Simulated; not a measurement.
# How long does CCSD(T) take for C5H7NOSi?

C5H7NOSi (SMILES NC1=C(C=O)[SiH2]C=C1) has 15 atoms, and is taken here as neutral and with spin multiplicity 1. A run at the CCSD(T)/def2-SVP level (151 basis functions) took 90 s, on 2 threads of an Arm Neoverse V2.

Neighbour distances include: Si–C 1.86 to 1.90 Å, C–O 1.25 Å, C–N 1.34 Å, C–C 1.36 to 1.48 Å. Single points, computed with an electronic-structure code. Hardware for each run: 2 threads of an Arm Neoverse V2.
- MP2 (def2-TZVPP, 357 functions; 12 frozen orbitals): 26 s; energy −613.11130 hartree, correlation energy −1.34228 hartree
- CCSD(T) (def2-SVP, 151 functions; 12 frozen orbitals): 90 s; energy −612.49175 hartree, correlation energy −1.19141 hartree

No cost ratio is given, since the runs differ in settings.

Another geometry was used too. Neighbour distances include: Si–C 1.88 to 1.90 Å, C–O 1.22 Å, C–N 1.35 Å, C–C 1.33 to 1.46 Å. Single point, run with an electronic-structure code. Settings: def2-SVP (151 functions); no search from other starts. r²SCAN-D4 took 4.5 s on 2 threads of an Arm Neoverse V2. Result: energy −613.64844 hartree, HOMO–LUMO gap 2.82 eV.

The CCSD(T)/def2-SVP run was launched with `dft run input.yaml --threads 2 --pin off --max-ram 5220MiB --events-out events.jsonl --progress --plain --runs-dir runs`.

Times are wall-clock times, each measured once on a shared host, where other jobs can slow it. The times of the program are those of a development build of December 2026. Unless noted, its times include a search for a lower state from other starts. Results belong to these settings; their convergence is not shown here.
